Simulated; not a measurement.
Al2SiH5OF at 2 levels of theory: results, times and hardware

Al2SiH5OF has 10 atoms, and is taken here as neutral and with spin multiplicity 1. A run at the r²SCAN-D4/def2-SVP level (107 basis functions) finished in 1.3 s, on 2 threads of an Intel Xeon Platinum 8488C (Sapphire Rapids). Every run below took under ten seconds.

Neighbour distances include: Al–Al 2.55 Å, Al–F 1.64 Å, Si–O 1.65 Å, Al–O 1.65 Å. Single points, run with an electronic-structure code. Each run used 2 threads of an Intel Xeon Platinum 8488C (Sapphire Rapids).

Method     Basis                     Energy (hartree)  HOMO–LUMO gap (eV)  Wall time  Notes
r²SCAN-D4  def2-SVP (107 functions)  −951.97442        2.49                1.3 s      no search from other starts
HF         STO-3G (42 functions)     −938.42500        –                   0.18 s

No ratio is drawn from the two times, since the runs differ in settings.

The r²SCAN-D4/def2-SVP run was launched with:
    dft run input.yaml --threads 2 --pin off --max-ram 4350MiB --events-out events.jsonl --progress --plain --runs-dir runs

Times are wall-clock times, each measured once on a host shared with other jobs, which makes it rough. The program was a development build of December 2026, and later builds may differ in speed. Unless noted, its times include a search for a lower state from other starts. Results belong to these settings; their convergence is not shown here.
